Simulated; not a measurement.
# What PBE and CCSDT(Q) cost for AlBGeH

AlBGeH has 4 atoms, and is taken here with a charge of +1 and with spin multiplicity 5, which need not be its ground state. A run at the CCSDT(Q)/cc-pVDZ level (64 basis functions) needed 34 s, on 1 thread of an Intel Xeon at 2.6 GHz.

Neighbour distances: Al–Ge 2.45 Å, B–Ge 2.07 Å, Al–B 2.20 Å, Al–H 1.59 Å. Single points, run with an electronic-structure code. Settings: unrestricted. Hardware for each run: 1 thread of an Intel Xeon at 2.6 GHz.

| Method | Basis | Energy (hartree) | Correlation energy (hartree) | Wall time | Notes |
| --- | --- | --- | --- | --- | --- |
| LDA | cc-pVDZ (64 functions) | −2339.85887 | – | 0.93 s |  |
| PBE | cc-pVDZ (64 functions) | −2343.88252 | – | 2.2 s |  |
| r²SCAN | cc-pVDZ (64 functions) | −2344.32054 | – | 4.5 s |  |
| HF | cc-pVDZ (64 functions) | −2342.10562 | – | 2.3 s |  |
| B3LYP | cc-pVDZ (64 functions) | −2344.43348 | – | 3.0 s |  |
| PBE0 | cc-pVDZ (64 functions) | −2343.96196 | – | 3.0 s |  |
| ωB97M-V | cc-pVDZ (64 functions) | −2344.21957 | – | 13 s |  |
| B2PLYP | cc-pVDZ (64 functions) | −2343.79937 | – | 3.4 s | 20 frozen orbitals |
| RPA@PBE | cc-pVDZ (64 functions) | −2342.39177 | −0.32114 | 2.8 s | 20 frozen orbitals |
| CCSD | cc-pVDZ (64 functions) | −2342.30391 | −0.19830 | 8.0 s | 15 frozen orbitals |
| CCSD(T) | cc-pVDZ (64 functions) | −2342.29416 | −0.18854 | 7.5 s | 20 frozen orbitals |
| CCSDT | 6-31G (53 functions) | −2341.86686 | −0.12567 | 68 s | 20 frozen orbitals; also forces |
| CCSDT(Q) | cc-pVDZ (64 functions) | −2342.29668 | −0.19106 | 34 s | 20 frozen orbitals |

No ratio to PBE/cc-pVDZ is drawn for the higher levels, because of different settings or searches for a lower state. CCSDT(Q)/cc-pVDZ lies 2.52 millihartree below CCSD(T)/cc-pVDZ.

The CCSDT(Q)/cc-pVDZ run was launched with `dft run in.yaml --threads 1 --pin off --events-out ev --progress --plain --max-ram 2393MiB`.

Each time is the wall time of a single run on a host shared with other jobs, which makes it rough. The program was a development build of December 2026, and later builds may differ in speed. Unless noted, its times include a search for a lower state from other starts. The results hold for the settings shown, and need not be converged.
